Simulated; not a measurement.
# How long does r²SCAN take for SrAs3?

The system is a crystal of composition SrAs3. A relaxation of cell and atoms at the r²SCAN level (8 atoms, 6×6×8 k mesh) took 3.6 min, on 4 threads of an Arm Neoverse V1. Every run below took under five minutes.

Starting cell: 8 atoms, space group C2/m, edges of 6.207, 6.207 and 5.933 Å, angles of 107.7°, 107.7° and 77°, 25.66 Å³ per atom. Relaxations of cell and atoms, run with an electronic-structure code. Settings: a 6×6×8 k mesh; no spin polarisation.
- PBE (plane waves to 420 eV with PAW): 4.0 min on 1 thread of an Intel Xeon Platinum 8488C (Sapphire Rapids); relaxed volume 25.75 Å³/atom, no gap
- r²SCAN (plane waves to 500 eV with PAW): 3.6 min on 4 threads of an Arm Neoverse V1; relaxed volume 25.48 Å³/atom, no gap

No cost ratio is given, since the runs differ in hardware and settings.

The r²SCAN run was launched with `dft run input.yaml --threads 4 --pin off --max-ram 8192MiB --backend cpu --events-out ev --progress --plain --runs-dir out`.

Times are wall-clock times, each measured once on a host shared with other jobs, which makes it rough. The program was a development build of December 2026, and later builds may differ in speed. Results belong to these settings; their convergence is not shown here.
